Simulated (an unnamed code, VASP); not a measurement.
# SrPd3Se4 at 2 levels of theory: results, times and hardware

The system is a crystal of composition SrPd3Se4. A relaxation of cell and atoms at the r²SCAN+rVV10 level (8 atoms, 6×6×6 k mesh) needed 2.8 min in the unnamed code, on 4 threads of an Arm Neoverse V2.

Starting cell: 8 atoms, space group I-42m, edges of 6.372 Å, angles of 118°, 118° and 93.5°, 23.50 Å³ per atom. Relaxation of cell and atoms, computed with the unnamed code. Further output: fields on a grid. Settings: plane waves to 500 eV with PAW; a 6×6×6 k mesh; no spin polarisation. r²SCAN+rVV10 took 2.8 min on 4 threads of an Arm Neoverse V2. Result: relaxed volume 22.94 Å³/atom, no gap.

The cell is the same as at the start above. Single point with forces and stress, computed with VASP 6.6.1. Settings: plane waves to 500 eV with PAW (Pd, Se, Sr_sv); a 6×6×6 k mesh; no spin polarisation; PBEsol. Result: no gap, pressure 0.1 GPa, largest force 0.006 eV/Å.

The r²SCAN+rVV10 run was launched with `dft run input.yaml --threads 4 --pin off --max-ram 4608MiB --backend cpu --events-out ev --progress --plain --runs-dir out`.

Times are wall-clock times, each measured once on a shared host, where other jobs can slow it. The times of the unnamed code are those of a development build of December 2026. Results belong to these settings; their convergence is not shown here.
